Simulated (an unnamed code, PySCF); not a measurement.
# The cost of calculations on SiBr2

SiBr2 has 3 atoms, and is taken here with a charge of +1 and with spin multiplicity 2. A run at the CCSD(T)/def2-TZVPP level (138 basis functions) finished in the unnamed code, on 4 threads of an Arm Neoverse V2, building on an earlier run.

Neighbour distances: Si–Br 2.13 Å. Single points, run with PySCF 2.14.0. Settings: unrestricted; density fitting. Each run used 1 thread of an Intel Xeon at 2.5 GHz (Skylake/Cascade Lake).

| Method | Basis | Energy (hartree) | Correlation energy (hartree) | Wall time | Notes |
| --- | --- | --- | --- | --- | --- |
| PBE-D4 | def2-TZVPP (138 functions) | −5436.63154 | – | 37 s |  |
| SVWN5 | def2-TZVPP (138 functions) | −5429.30888 | – | 27 s |  |
| r²SCAN-D4 | def2-TZVPP (138 functions) | −5437.48769 | – | 59 s |  |
| B3LYP-D4 | def2-TZVPP (138 functions) | −5437.61826 | – | 28 s |  |
| PBE0-D4 | def2-TZVPP (138 functions) | −5436.82808 | – | 3.8 min |  |
| ωB97M-V | def2-TZVPP (138 functions) | −5437.23553 | – | 2.4 min |  |
| B2PLYP | def2-TZVPP (138 functions) | −5436.58554 | – | 4.1 min | 33 frozen orbitals |
| CCSD(T) | def2-SVP (82 functions) | −5433.12787 | −0.33688 | 58 s | 33 frozen orbitals |

On like hardware and at like settings, r²SCAN-D4/def2-TZVPP took about 1.6 times as long as PBE-D4/def2-TZVPP, ωB97M-V/def2-TZVPP about 3.9 times and B2PLYP/def2-TZVPP about 6.7 times. No ratio to PBE-D4/def2-TZVPP is drawn for CCSD(T)/def2-SVP, since the runs differ in settings.

Another geometry was used too. Neighbour distances: Si–Br 2.27 Å. Single points, run with the unnamed code. Settings: unrestricted; no search from other starts; started from an earlier run. Each one ran with 4 threads of an Arm Neoverse V2.

| Method | Basis | Energy (hartree) | Correlation energy (hartree) | Notes |
| --- | --- | --- | --- | --- |
| PBE-D4 | def2-TZVP (133 functions) | −5436.61790 | – |  |
| r²SCAN-D4 | def2-TZVP (133 functions) | −5437.46945 | – |  |
| PBE0-D4 | def2-TZVP (133 functions) | −5436.80954 | – |  |
| CCSD(T) | def2-TZVPP (138 functions) | −5434.16959 | −0.66081 | 23 frozen orbitals |

No ratio to PBE-D4/def2-TZVP is drawn for r²SCAN-D4/def2-TZVP, PBE0-D4/def2-TZVP or CCSD(T)/def2-TZVPP, because of different settings or a start from an earlier run.

The CCSD(T)/def2-TZVPP run was launched with `dft run in.yaml --threads 4 --pin off --events-out ev --progress --plain --max-ram 3916MiB`.

Each time is the wall time of a single run on a host shared with other jobs, which makes it rough. Results belong to these settings; their convergence is not shown here.
